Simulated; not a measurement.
Timings for As2S3: PBE and r²SCAN

The system is a crystal of composition As2S3. A run at the r²SCAN level (10 atoms, 4×6×6 k mesh) finished in 74 s, on 1 thread of an Intel Xeon 6975P-C (Granite Rapids). Every run below took under five minutes.

Cell: 10 atoms, space group Pmn2_1, edges of 11.340, 5.786 and 4.608 Å, angles of 90°, 30.23 Å³ per atom. Single points, computed with an electronic-structure code. Settings: a 4×6×6 k mesh; no spin polarisation. Hardware for each run: 1 thread of an Intel Xeon 6975P-C (Granite Rapids).

Method  Basis        Gap (eV)  Pressure (GPa)  Largest force (eV/Å)  Wall time  Notes
PBE     PAW, 420 eV  2.20      –               –                     3.0 min    started from an earlier run; also bands on a path
r²SCAN  PAW, 500 eV  2.47      −1.5            0.322                 74 s       also forces and stress

No ratio is drawn from the two times, since the runs differ in settings.

The r²SCAN run was launched with:
    dft run input.yaml --threads 1 --pin off --max-ram 2560MiB --backend cpu --events-out ev --progress --plain --runs-dir out

Times are wall-clock times, each measured once on a shared host, where other jobs can slow it. The program was a development build of December 2026, and later builds may differ in speed. Gaps are read on the k mesh, which can miss the band edges. The results hold for the settings shown, and need not be converged.
